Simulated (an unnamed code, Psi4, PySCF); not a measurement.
# C3H3F3: results and run times by method

C3H3F3 (SMILES FC1CC1(F)F) has 9 atoms, and is taken here as neutral and with spin multiplicity 1. A run at the CCSD(T)/def2-TZVPP level (228 basis functions) took 1.9 min in the unnamed code, on 4 threads of an Arm Neoverse V2.

Neighbour distances: C–F 1.33 to 1.35 Å, C–C 1.48 to 1.52 Å, C–H 1.08 Å. Single points, computed with the unnamed code. Hardware for each run: 4 threads of an Arm Neoverse V2.

| Method | Basis | Energy (hartree) | Correlation energy (hartree) | HOMO–LUMO gap (eV) | Dipole (D) | Wall time | Notes |
| --- | --- | --- | --- | --- | --- | --- | --- |
| BLYP-D4 | def2-TZVPP (228 functions) | −415.71398 | – | 6.75 | – | 1.2 s |  |
| revPBE-D4 | def2-TZVPP (228 functions) | −415.66102 | – | 6.71 | – | 1.2 s |  |
| B97M-V | def2-TZVPP (228 functions) | −415.67193 | – | 7.53 | – | 6.0 s |  |
| r²SCAN-D4 | def2-TZVPP (228 functions) | −415.58798 | – | 7.48 | 2.14 | 2.9 s | also forces |
| HSE06-D4 | def2-TZVPP (228 functions) | −415.34241 | – | 8.59 | – | 1.9 s |  |
| LC-ωPBE | def2-TZVPP (228 functions) | −415.54421 | – | 14.46 | – | 1.6 s |  |
| PBE0-D4 | def2-TZVPP (228 functions) | −415.36118 | – | 9.38 | – | 1.7 s |  |
| PBE-QIDH | def2-TZVPP (228 functions) | −415.29931 | – | – | – | 3.4 s | 6 frozen orbitals |
| MP2 | def2-QZVPP (432 functions) | −415.13047 | −1.32774 | – | – | 13 s | 6 frozen orbitals |
| RPA@PBE | def2-TZVPP (228 functions) | −415.58930 | −1.87350 | – | – | 3.2 s | 6 frozen orbitals |
| CCSD(T) | def2-TZVPP (228 functions) | −415.07197 | −1.28712 | – | – | 1.9 min | 6 frozen orbitals |

With matching settings and hardware, PBE-QIDH/def2-TZVPP took about 2.8 times as long as BLYP-D4/def2-TZVPP, RPA@PBE/def2-TZVPP about 2.6 times and CCSD(T)/def2-TZVPP about 94 times. No ratio to BLYP-D4/def2-TZVPP is drawn for r²SCAN-D4/def2-TZVPP or MP2/def2-QZVPP, since the runs differ in settings.

Another geometry was used too. Neighbour distances: C–F 1.33 to 1.35 Å, C–C 1.48 to 1.52 Å, C–H 1.09 to 1.10 Å. NMR calculations, computed with PySCF 2.14.0 (with in-house routines). Settings: pcSseg-2 (258 functions); density fitting. Hardware for each run: 1 thread of an Arm Neoverse V2.

| Method | Mean C shielding (ppm) | Mean H shielding (ppm) | HOMO–LUMO gap (eV) |
| --- | --- | --- | --- |
| PBE | 106.6 | 28.73 | 6.54 |
| PBE0 | 114.8 | 28.82 | 9.01 |

Neighbour distances: C–F 1.33 to 1.35 Å, C–C 1.48 to 1.52 Å, C–H 1.08 Å. Single points, computed with Psi4 1.11. Settings: density fitting. Hardware for each run: 2 threads of an Intel Xeon Platinum 8488C (Sapphire Rapids).

| Method | Basis | Energy (hartree) | Correlation energy (hartree) | HOMO–LUMO gap (eV) | Dipole (D) | Notes |
| --- | --- | --- | --- | --- | --- | --- |
| PBE-D4 | def2-TZVPP (228 functions) | −415.35339 | – | 6.71 | 2.04 |  |
| r²SCAN-D4 | def2-TZVPP (228 functions) | −415.58809 | – | 7.48 | 2.13 |  |
| ωB97M-V | def2-TZVPP (228 functions) | −415.65993 | – | 13.59 | 2.19 |  |
| MP2 | def2-QZVPP (432 functions) | −415.12994 | −1.32736 | – | – | 6 frozen orbitals; density fitting for correlation |
| CCSD(T) | def2-TZVPP (228 functions) | −415.07264 | −1.28791 | – | – | 6 frozen orbitals; density fitting for correlation |

No ratio to PBE-D4/def2-TZVPP is drawn for the higher levels, since the runs differ in settings.

The CCSD(T)/def2-TZVPP (unnamed code) run was launched with `dft run in.yaml --threads 4 --pin off --events-out ev --progress --plain --max-ram 10444MiB`.

Each time is the wall time of a single run on a shared host, where other jobs can slow it. The times of the unnamed code are those of a development build of December 2026. Unless noted, its times include a search for a lower state from other starts. The results hold for the settings shown, and need not be converged.
